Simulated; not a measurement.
Timings for C2H6Al: r²SCAN and PBE0

C2H6Al (SMILES C=[CH][AlH3-]) has 9 atoms, and is taken here with a charge of −1 and with spin multiplicity 3, which need not be its ground state. A run at the PBE0/def2-TZVPD level (171 basis functions) needed 8.4 s, on 2 threads of an Arm Neoverse V1.

Neighbour distances: Al–C 2.03 Å, C–C 1.35 Å, Al–H 1.65 to 1.66 Å, C–H 1.11 Å. Single point, run with an electronic-structure code. Settings: def2-TZVPD (171 functions); unrestricted. PBE0 took 8.4 s on 2 threads of an Arm Neoverse V1. Result: energy −321.91489 hartree.

Another geometry was used too. Neighbour distances: Al–C 2.05 Å, C–C 1.33 Å, Al–H 1.62 Å, C–H 1.08 to 1.10 Å. Single point, computed with an electronic-structure code. Settings: def2-SVPD (112 functions); unrestricted; no search from other starts. r²SCAN-D4 took 3.9 s on 2 threads of an Arm Neoverse V1. Result: energy −321.88303 hartree.

The PBE0/def2-TZVPD run was launched with:
    dft run input.yaml --threads 2 --pin off --max-ram 4350MiB --events-out events.jsonl --progress --plain --runs-dir runs

Times are wall-clock times, each measured once on a host shared with other jobs, which makes it rough. The program was a development build of December 2026, and later builds may differ in speed. Unless noted, its times include a search for a lower state from other starts. Results belong to these settings; their convergence is not shown here.
